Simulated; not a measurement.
# What LDA and CCSD(T) cost for C2H10BGeN

C2H10BGeN (SMILES B[N]([GeH3])CC) has 15 atoms, and is taken here as neutral and with spin multiplicity 1. A run at the CCSD(T)/def2-TZVPP level (312 basis functions) finished in 12 s, on one NVIDIA H100 GPU and 2 threads of an AMD EPYC 7R13 (Zen 3).

Neighbour distances include: Ge–N 1.86 Å, C–N 1.46 Å, B–N 1.39 Å, C–C 1.52 Å. Single points, computed with an electronic-structure code.

| Method | Basis | Energy (hartree) | Correlation energy (hartree) | HOMO–LUMO gap (eV) | Dipole (D) | Wall time | Hardware | Notes |
| --- | --- | --- | --- | --- | --- | --- | --- | --- |
| LDA | def2-TZVPP (312 functions) | −2234.22700 | – | 5.53 | – | 7.5 s | 1 × NVIDIA H100 + 2 threads, AMD EPYC 7R13 (Zen 3) |  |
| revPBE-D4 | def2-TZVPP (312 functions) | −2238.73612 | – | 5.66 | – | 4.9 s | 1 × NVIDIA H100 + 2 threads, AMD EPYC 7R13 (Zen 3) |  |
| B97M-V | def2-TZVPP (312 functions) | −2238.53722 | – | 6.16 | – | 6.5 s | 1 × NVIDIA H100 + 2 threads, AMD EPYC 7R13 (Zen 3) |  |
| r²SCAN-D4 | def2-TZVPP (312 functions) | −2238.80888 | – | 6.18 | 1.82 | 6.0 s | 1 × NVIDIA H100 + 2 threads, AMD EPYC 7R13 (Zen 3) | also forces |
| HSE06-D4 | def2-TZVPP (312 functions) | −2238.44982 | – | 6.99 | – | 5.5 s | 1 × NVIDIA H100 + 2 threads, AMD EPYC 7R13 (Zen 3) |  |
| PBE0-D4 | def2-TZVPP (312 functions) | −2238.46051 | – | 7.77 | – | 5.5 s | 1 × NVIDIA H100 + 2 threads, AMD EPYC 7R13 (Zen 3) |  |
| r²SCAN0-D4 | def2-TZVPP (312 functions) | −2238.77832 | – | 8.14 | – | 4.8 s | 1 × NVIDIA H100 + 2 threads, AMD EPYC 7R13 (Zen 3) |  |
| PBE-QIDH | def2-TZVPP (312 functions) | −2238.10632 | – | – | – | 7.5 s | 1 × NVIDIA H100 + 2 threads, AMD EPYC 7R13 (Zen 3) | 13 frozen orbitals |
| MP2 | def2-QZVPP (617 functions) | −2237.43748 | −1.24118 | – | – | 8.0 s | 1 × NVIDIA H100 + 2 threads, AMD EPYC 7R13 (Zen 3) | 13 frozen orbitals |
| RPA@PBE | def2-TZVPP (312 functions) | −2237.64639 | −1.57066 | – | – | 6.0 s | 1 × NVIDIA H100 + 2 threads, AMD EPYC 7R13 (Zen 3) | 13 frozen orbitals |
| CCSD(T) | 6-31G* (108 functions) | −2236.60707 | −0.82882 | – | – | 14 s | 2 threads, AMD EPYC 7R13 (Zen 3) | 13 frozen orbitals |
| CCSD(T) | def2-TZVPP (312 functions) | −2237.17009 | −1.02387 | – | – | 12 s | 1 × NVIDIA H100 + 2 threads, AMD EPYC 7R13 (Zen 3) | 13 frozen orbitals |

No ratio to LDA/def2-TZVPP is drawn for the higher levels, because of different hardware or settings or a GPU on a shared host.

The CCSD(T)/def2-TZVPP run was launched with `dft run in.yaml --threads 2 --pin off --events-out ev --progress --plain --max-ram 32768MiB --backend cuda --devices 0, --max-vram 18GiB`.

Each time is the wall time of a single run on a shared host, where other jobs can slow it. Other jobs may have used the GPU too. The times of the program are those of a development build of December 2026. Unless noted, its times include a search for a lower state from other starts. Results belong to these settings; their convergence is not shown here.
